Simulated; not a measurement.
Timings for WCl5: PBE, CCSD(T) and more

WCl5 has 6 atoms, and is taken here with a charge of +1 and with spin multiplicity 1. A run at the CCSD(T)/def2-SVP level (122 basis functions) finished in 15 s, on 4 threads of an Arm Neoverse V2, building on an earlier run. Every run below took under a minute.

Neighbour distances: W–Cl 2.26 to 2.34 Å. Single points, computed with an electronic-structure code. Settings: no search from other starts; core potential. Hardware for each run: 4 threads of an Arm Neoverse V2.

Method    Basis                      Energy (hartree)  Correlation energy (hartree)  HOMO–LUMO gap (eV)  Wall time  Notes
PBE-D4    def2-TZVP (225 functions)  −2367.22280       –                             2.14                2.7 s      started from an earlier run
BHLYP-D4  def2-TZVP (225 functions)  −2367.91562       –                             5.77                5.5 s      started from an earlier run
PBE0-D4   def2-TZVP (225 functions)  −2367.31108       –                             3.92                5.5 s
CCSD(T)   def2-SVP (122 functions)   −2364.09202       −1.12451                      –                   15 s       25 frozen orbitals; started from an earlier run

No ratio to PBE-D4/def2-TZVP is drawn for BHLYP-D4/def2-TZVP, PBE0-D4/def2-TZVP or CCSD(T)/def2-SVP, because of different settings or a start from an earlier run.

The CCSD(T)/def2-SVP run was launched with:
    dft run in.yaml --threads 4 --pin off --events-out ev --progress --plain --max-ram 4787MiB

Times are wall-clock times, each measured once on a shared host, where other jobs can slow it. The program was a development build of December 2026, and later builds may differ in speed. The results hold for the settings shown, and need not be converged.
